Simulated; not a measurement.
# C4H6Br2CuN2 at 3 levels of theory: results, times and hardware

C4H6Br2CuN2 has 15 atoms, and is taken here with a charge of −1 and with spin multiplicity 3, which need not be its ground state. A run at the B2PLYP/def2-TZVP level (363 basis functions) needed 1.9 min, on 4 threads of an Arm Neoverse V2, building on an earlier run.

Neighbour distances include: Cu–Br 2.35 Å, Cu–N 2.03 to 2.04 Å, C–N 1.17 Å, C–C 1.45 Å. Single points, computed with an electronic-structure code. Settings: def2-TZVP (363 functions); unrestricted; no search from other starts. Each run used 4 threads of an Arm Neoverse V2.

| Method | Energy (hartree) | Wall time | Notes |
| --- | --- | --- | --- |
| PBE-D4 | −7053.20228 | 37 s | started from an earlier run |
| PBE0-D4 | −7053.37114 | 82 s |  |
| B2PLYP | −7053.20691 | 1.9 min | 33 frozen orbitals; started from an earlier run |

No ratio to PBE-D4 is drawn for PBE0-D4 or B2PLYP, because of different settings or a start from an earlier run. The highest filled level lies above zero in at least one run, where the extra charge is then held only by the finite basis.

The B2PLYP run was launched with `dft run in.yaml --threads 4 --pin off --events-out ev --progress --plain --max-ram 6963MiB`.

Times are wall-clock times, each measured once on a host shared with other jobs, which makes it rough. The times of the program are those of a development build of December 2026. The results hold for the settings shown, and need not be converged.
